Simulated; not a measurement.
# C2H4Li at 6 levels of theory: results, times and hardware

C2H4Li has 7 atoms, and is taken here with a charge of −1 and with spin multiplicity 1. A run at the CCSD(T)/def2-TZVPPD level (164 basis functions) finished in 23 s, on 2 threads of an Arm Neoverse V1. Every run below took under a minute.

Neighbour distances: C–C 1.32 Å, C–H 1.09 Å. No bond of normal length joins Li and C2H4, which come within 3.90 Å. Single points, computed with an electronic-structure code. Settings: def2-TZVPPD (164 functions). Each one ran with 2 threads of an Arm Neoverse V1.

| Method | Energy (hartree) | Correlation energy (hartree) | HOMO–LUMO gap (eV) | Wall time | Notes |
| --- | --- | --- | --- | --- | --- |
| PBE-D4 | −85.98477 | – | – | 2.7 s |  |
| r²SCAN-D4 | −86.05567 | – | – | 5.5 s |  |
| B3LYP-D4 | −86.14093 | – | – | 2.1 s |  |
| PBE0-D4 | −86.00000 | – | 1.89 | 1.8 s |  |
| ωB97M-V | −86.05043 | – | – | 8.5 s |  |
| CCSD(T) | −85.92852 | −0.44385 | – | 23 s | 2 frozen orbitals |

On like hardware and at like settings, r²SCAN-D4 took about 2.1 times as long as PBE-D4, ωB97M-V about 3.2 times and CCSD(T) about 8.5 times. The highest filled level lies above zero in at least one run, where the extra charge is then held only by the finite basis.

The CCSD(T) run was launched with `dft run in.yaml --threads 2 --pin off --events-out ev --progress --plain --max-ram 4352MiB`.

Each time is the wall time of a single run on a shared host, where other jobs can slow it. The times of the program are those of a development build of December 2026. Unless noted, its times include a search for a lower state from other starts. Results belong to these settings; their convergence is not shown here.
